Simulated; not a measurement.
# What PBE and HSE06 cost for Ga4Sb3As

The system is a crystal of composition Ga4Sb3As. A run at the HSE06 level (8 atoms, 4×4×4 k mesh) needed 3.0 min, on 4 threads of an Intel Xeon 6975P-C (Granite Rapids).

Cell: 8 atoms, space group I-42m, edges of 7.364 Å, angles of 131.8°, 131.8° and 70.6°, 27.21 Å³ per atom. Single points with forces, stress and bands on a path, computed with an electronic-structure code. Settings: no spin polarisation. Each one ran with 4 threads of an Intel Xeon 6975P-C (Granite Rapids).
- PBE (plane waves to 420 eV with PAW; 6×6×6 mesh; also fields on a grid): 12 s; gap 0.01 eV, pressure 2.1 GPa, largest force 0.008 eV/Å
- r²SCAN (plane waves to 500 eV with PAW; 6×6×6 mesh): 13 s; gap 0.43 eV, pressure 0.0 GPa, largest force 0.000 eV/Å
- HSE06 (plane waves to 420 eV with PAW; 4×4×4 mesh): 3.0 min; gap 0.78 eV, pressure 0.2 GPa, largest force 0.023 eV/Å

No ratio to PBE is drawn for r²SCAN or HSE06, since the runs differ in settings.

Starting cell: 8 atoms, space group I-42m, edges of 7.464 Å, angles of 131.8°, 131.8° and 70.6°, 28.33 Å³ per atom. Relaxation of cell and atoms, computed with an electronic-structure code. Settings: plane waves to 500 eV with PAW; a 6×6×6 k mesh; no spin polarisation. r²SCAN took 54 s on 4 threads of an Intel Xeon 6975P-C (Granite Rapids). Result: relaxed volume 27.21 Å³/atom, gap 0.43 eV.

The HSE06 run was launched with `dft run input.yaml --threads 4 --pin off --max-ram 6451MiB --backend cpu --events-out ev --progress --plain --runs-dir out`.

Each time is the wall time of a single run on a host shared with other jobs, which makes it rough. The program was a development build of December 2026, and later builds may differ in speed. Gaps are read on the k mesh, which can miss the band edges. The results hold for the settings shown, and need not be converged.
